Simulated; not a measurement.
# MgZn32O32: results and run times by method

The system is a supercell of composition MgZn32O32 with a charge of +2 per cell. A run at the HSE06 level (65 atoms, 1×1×1 shifted k mesh) needed 15 s, on one NVIDIA GB200 GPU and 8 threads of an Arm Neoverse V2. Every run below took under a minute.

Cell: 65 atoms, edges of 9.097 Å, angles of 90°, 11.58 Å³ per atom. Single point with forces, populations and analysis of states, run with an electronic-structure code. Settings: plane waves to 420 eV with PAW; a 1×1×1 shifted k mesh; no spin polarisation; symmetry off. HSE06 took 15 s on one NVIDIA GB200 GPU and 8 threads of an Arm Neoverse V2. Result: gap 3.52 eV, largest force 0.328 eV/Å.

Starting cell: 65 atoms, edges of 9.097 Å, angles of 90°, 11.58 Å³ per atom. Its atoms' positions may differ from those above. Relaxation of the atoms, computed with an electronic-structure code. Further output: populations. Settings: plane waves to 420 eV with PAW; a 1×1×1 shifted k mesh; no spin polarisation; symmetry off. PBEsol took 4.8 s on one NVIDIA GB200 GPU and 8 threads of an Arm Neoverse V2. Result: gap 1.80 eV.

The HSE06 run was launched with `dft run in.yaml --threads 8 --pin off --max-ram 118750MiB --runs-dir r --events-out ev --progress --plain --backend cuda --devices 0, --max-vram 170GiB`.

Times are wall-clock times, each measured once on a shared host, where other jobs can slow it. Other jobs may have used the GPU too. The times of the program are those of a development build of December 2026. Gaps lie between the cell's highest filled and lowest empty level on the k mesh. Results belong to these settings; their convergence is not shown here.
